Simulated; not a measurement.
Timings for C2H6CrO2: HF and r²SCAN

C2H6CrO2 has 11 atoms, and is taken here as neutral and with spin multiplicity 1. A run at the r²SCAN-D4/def2-SVP level (117 basis functions) needed 2.3 s, on 2 threads of an Intel Xeon Platinum 8259CL (Cascade Lake). Every run below took under ten seconds.

Neighbour distances include: Cr–O 1.55 to 2.50 Å, Cr–C 1.84 to 2.09 Å, C–O 1.34 Å, Cr–H 1.54 Å. Single points, computed with an electronic-structure code. Hardware for each run: 2 threads of an Intel Xeon Platinum 8259CL (Cascade Lake).

Method     Basis                     Energy (hartree)  HOMO–LUMO gap (eV)  Wall time  Notes
r²SCAN-D4  def2-SVP (117 functions)  −1274.20103       1.40                2.3 s      no search from other starts
HF         STO-3G (44 functions)     −1258.18501       –                   1.4 s

No ratio is drawn from the two times, since the runs differ in settings.

The r²SCAN-D4/def2-SVP run was launched with:
    dft run input.yaml --threads 2 --pin off --max-ram 5220MiB --events-out events.jsonl --progress --plain --runs-dir runs

Each time is the wall time of a single run on a shared host, where other jobs can slow it. The program was a development build of December 2026, and later builds may differ in speed. Unless noted, its times include a search for a lower state from other starts. Results belong to these settings; their convergence is not shown here.
